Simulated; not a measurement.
Timings for CH5F2GeN: BLYP, CCSD(T) and more

CH5F2GeN (SMILES C[NH][GeH]([F])[F]) has 10 atoms, and is taken here as neutral and with spin multiplicity 1. A run at the CCSD(T)/def2-TZVPP level (242 basis functions) took 1.7 min, on 4 threads of an Intel Xeon Platinum 8581C (Emerald Rapids). Every run below took under five minutes.

Neighbour distances include: Ge–F 1.72 to 1.73 Å, Ge–N 1.79 Å, C–N 1.45 Å, Ge–H 1.52 Å. Single points, run with an electronic-structure code. Hardware for each run: 4 threads of an Intel Xeon Platinum 8581C (Emerald Rapids).

Method        Basis                       Energy (hartree)  Correlation energy (hartree)  HOMO–LUMO gap (eV)  Dipole (D)  Wall time  Notes
BLYP-D4       def2-TZVPP (242 functions)  −2372.78693       –                             5.41                –           1.4 s
revPBE-D4     def2-TZVPP (242 functions)  −2372.53041       –                             5.59                –           1.1 s
B97M-V        def2-TZVPP (242 functions)  −2372.30584       –                             6.17                –           4.2 s
r²SCAN-D4     def2-TZVPP (242 functions)  −2372.63160       –                             6.28                3.10        2.5 s      also forces
CAM-B3LYP-D4  def2-TZVPP (242 functions)  −2372.81460       –                             10.36               –           2.1 s
HSE06-D4      def2-TZVPP (242 functions)  −2372.20108       –                             7.23                –           1.9 s
PBE0-D4       def2-TZVPP (242 functions)  −2372.21415       –                             8.01                –           2.5 s
B2PLYP        def2-TZVPP (242 functions)  −2372.22472       –                             –                   –           3.4 s      13 frozen orbitals
MP2           def2-QZVPP (467 functions)  −2371.23215       −1.47725                      –                   –           14 s       13 frozen orbitals
RPA@PBE       def2-TZVPP (242 functions)  −2371.37701       −1.75870                      –                   –           2.9 s      13 frozen orbitals
CCSD(T)       def2-TZVPP (242 functions)  −2370.89325       −1.19534                      –                   –           1.7 min    13 frozen orbitals

With matching settings and hardware, B2PLYP/def2-TZVPP took about 2.4 times as long as BLYP-D4/def2-TZVPP, RPA@PBE/def2-TZVPP about 2.1 times and CCSD(T)/def2-TZVPP about 73 times. No ratio to BLYP-D4/def2-TZVPP is drawn for r²SCAN-D4/def2-TZVPP or MP2/def2-QZVPP, since the runs differ in settings.

The CCSD(T)/def2-TZVPP run was launched with:
    dft run in.yaml --threads 4 --pin off --events-out ev --progress --plain --max-ram 10444MiB

Each time is the wall time of a single run on a host shared with other jobs, which makes it rough. The times of the program are those of a development build of December 2026. Unless noted, its times include a search for a lower state from other starts. Results belong to these settings; their convergence is not shown here.
